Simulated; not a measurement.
What PBE and G₀W₀@PBE cost for Mg2SeS

The system is a crystal of composition Mg2SeS. A run at the G₀W₀@PBE level (4 atoms, 6×6×2 k mesh) finished in 10 min, on 2 threads of an Arm Neoverse V2.

Cell: 4 atoms, space group P3m1, edges of 4.123, 4.123 and 6.638 Å, angles of 90°, 90° and 120°, 24.43 Å³ per atom. Single points, run with an electronic-structure code. Settings: no spin polarisation.

Method      Basis        k mesh   Gap (eV)  Pressure (GPa)  Largest force (eV/Å)  Wall time  Hardware                    Notes
PBE         PAW, 420 eV  12×12×4  2.87      1.1             0.031                 7.3 s      2 threads, Arm Neoverse V2  also forces, stress and bands on a path
r²SCAN      PAW, 500 eV  6×6×4    3.54      0.0             0.004                 6.1 s      2 threads, Arm Neoverse V2  also forces and stress
HSE06       PAW, 420 eV  6×6×2    3.86      0.1             0.015                 39 s       4 threads, Arm Neoverse V1  also forces, stress, bands on a path and fields on a grid
PBE0        PAW, 420 eV  6×6×4    4.52      0.1             0.018                 2.5 min    2 threads, Arm Neoverse V1  also forces, stress, bands on a path and fields on a grid
G₀W₀@HSE06  PAW, 420 eV  6×6×2    4.89      –               –                     11 min     2 threads, Arm Neoverse V2  367 empty bands; screening to 140 eV; contour deformation
G₀W₀@PBE    PAW, 420 eV  6×6×2    4.40      –               –                     10 min     2 threads, Arm Neoverse V2  367 empty bands; screening to 140 eV; contour deformation

No ratio to PBE is drawn for the higher levels, since the runs differ in hardware or settings. The 4.89 eV of G₀W₀@HSE06 is a quasiparticle gap; its starting point has 3.86 eV.

Starting cell: 4 atoms, space group P3m1, edges of 4.153, 4.153 and 6.682 Å, angles of 90°, 90° and 120°, 24.95 Å³ per atom. Relaxation of cell and atoms, computed with an electronic-structure code. Settings: plane waves to 500 eV with PAW; a 6×6×4 k mesh; no spin polarisation. r²SCAN took 25 s on 2 threads of an Arm Neoverse V1. Result: relaxed volume 24.43 Å³/atom, gap 3.54 eV.

The G₀W₀@PBE run was launched with:
    dft run input.yaml --threads 2 --pin off --max-ram 3686MiB --backend cpu --events-out ev --progress --plain --runs-dir out

Times are wall-clock times, each measured once on a shared host, where other jobs can slow it. The program was a development build of December 2026, and later builds may differ in speed. Gaps are read on the k mesh, which can miss the band edges. Results belong to these settings; their convergence is not shown here.
